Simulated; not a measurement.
# K2PtC6N6 at 3 levels of theory: results, times and hardware

The system is a crystal of composition K2PtC6N6. A run at the r²SCAN level (15 atoms, 5×5×5 k mesh) needed 74 s, on 1 thread of an Arm Neoverse V1. Every run below took under ten minutes.

Cell: 15 atoms, space group P-31m, edges of 7.393, 7.393 and 6.661 Å, angles of 90°, 90° and 120°, 21.02 Å³ per atom. Single points with forces, stress, populations and field gradients, computed with an electronic-structure code. Settings: a 5×5×5 k mesh. Hardware for each run: 1 thread of an Arm Neoverse V1.
- PBE+SOC (plane waves to 420 eV with fully relativistic PAW; noncollinear spin): 5.6 min; gap 5.57 eV, pressure 0.9 GPa, largest force 0.013 eV/Å
- PBEsol (plane waves to 420 eV with PAW; no spin polarisation): 37 s; gap 5.68 eV, pressure −0.5 GPa, largest force 0.202 eV/Å
- r²SCAN (plane waves to 500 eV with PAW; no spin polarisation): 74 s; gap 5.98 eV, pressure −1.0 GPa, largest force 0.895 eV/Å

No ratio to PBE+SOC is drawn for r²SCAN, since the runs differ in settings.

The r²SCAN run was launched with `dft run input.yaml --threads 1 --pin off --max-ram 3072MiB --backend cpu --events-out ev --progress --plain --runs-dir out`.

Times are wall-clock times, each measured once on a host shared with other jobs, which makes it rough. The times of the program are those of a development build of December 2026. With spin, its times can include a search for a lower state. Gaps are read on the k mesh, which can miss the band edges. The results hold for the settings shown, and need not be converged.
